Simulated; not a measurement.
# LiAu2Zn at 2 levels of theory: results, times and hardware

The system is a crystal of composition LiAu2Zn. A relaxation of cell and atoms at the r²SCAN level (4 atoms, 12×12×12 k mesh) needed 87 s, on 1 thread of an Arm Neoverse V2.

Starting cell: 4 atoms, space group Fm-3m, edges of 4.463 Å, angles of 60°, 15.72 Å³ per atom. Relaxations of cell and atoms, run with an electronic-structure code. Settings: a 12×12×12 k mesh; no spin polarisation. Each one ran with 1 thread of an Arm Neoverse V2.
- PBE (plane waves to 420 eV with PAW): 25 s; relaxed volume 15.63 Å³/atom, no gap
- r²SCAN (plane waves to 500 eV with PAW): 87 s; relaxed volume 15.11 Å³/atom, no gap

No cost ratio is given, since the runs differ in settings.

The r²SCAN run was launched with `dft run input.yaml --threads 1 --pin off --max-ram 2560MiB --backend cpu --events-out ev --progress --plain --runs-dir out`.

Each time is the wall time of a single run on a shared host, where other jobs can slow it. The times of the program are those of a development build of December 2026. Results belong to these settings; their convergence is not shown here.
